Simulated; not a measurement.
What r²SCAN and PBE0 cost for C2H7CuSi

C2H7CuSi (SMILES C[Si+](C)[CuH-]) has 11 atoms, and is taken here as neutral and with spin multiplicity 3, which need not be its ground state. A run at the PBE0/def2-TZVPD level (228 basis functions) took 14 s, on 2 threads of an Intel Xeon 6975P-C (Granite Rapids). Every run below took under a minute.

Neighbour distances: Cu–Si 2.24 Å, Si–C 1.89 Å, Cu–H 1.54 Å, C–H 1.10 to 1.11 Å. Single point, computed with an electronic-structure code. Settings: def2-TZVPD (228 functions); unrestricted. PBE0 took 14 s on 2 threads of an Intel Xeon 6975P-C (Granite Rapids). Result: energy −2009.91669 hartree.

Another geometry was used too. Neighbour distances: Cu–Si 2.26 Å, Si–C 1.93 Å, Cu–H 1.55 Å, C–H 1.09 Å. Single point, computed with an electronic-structure code. Settings: def2-SVP (112 functions); unrestricted; no search from other starts. r²SCAN-D4 took 2.8 s on 2 threads of an Intel Xeon 6975P-C (Granite Rapids). Result: energy −2009.85820 hartree.

The PBE0/def2-TZVPD run was launched with:
    dft run input.yaml --threads 2 --pin off --max-ram 4350MiB --events-out events.jsonl --progress --plain --runs-dir runs

Each time is the wall time of a single run on a shared host, where other jobs can slow it. The times of the program are those of a development build of December 2026. Unless noted, its times include a search for a lower state from other starts. The results hold for the settings shown, and need not be converged.
